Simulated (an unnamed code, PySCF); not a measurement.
How long does PBE0 take for C6H8NP?

C6H8NP (SMILES CCc1cpccn1) has 16 atoms, and is taken here as neutral and with spin multiplicity 1. A TDDFT calculation at the PBE0/def2-SVPD level (228 basis functions) finished in 49 s in PySCF, on 1 thread of an Intel Xeon Platinum 8488C (Sapphire Rapids).

Neighbour distances: C–P 1.73 to 1.74 Å, C–N 1.32 to 1.33 Å, C–C 1.38 to 1.53 Å, C–H 1.08 to 1.09 Å. Single points, run with the unnamed code. Each run used 4 threads of an Arm Neoverse V2.

Method     Basis                     Energy (hartree)  Notes
r²SCAN-D4  def2-SVP (156 functions)  −629.03405        no search from other starts
HF         STO-3G (52 functions)     −619.71651

Neighbour distances: C–P 1.73 to 1.74 Å, C–N 1.32 to 1.33 Å, C–C 1.38 to 1.53 Å, C–H 1.08 to 1.09 Å. TDDFT calculation with polarisability, computed with PySCF 2.14.0 (with in-house routines). Settings: def2-SVPD (228 functions); density fitting. PBE0 (6 singlets and 2 triplets) took 49 s on 1 thread of an Intel Xeon Platinum 8488C (Sapphire Rapids). Result: lowest singlet excitation 3.93 eV, HOMO–LUMO gap 5.36 eV.

The r²SCAN-D4/def2-SVP run was launched with:
    dft run input.yaml --threads 4 --pin off --max-ram 7830MiB --events-out events.jsonl --progress --plain --runs-dir runs

Each time is the wall time of a single run on a shared host, where other jobs can slow it. The unnamed code was a development build of December 2026. The results hold for the settings shown, and need not be converged.
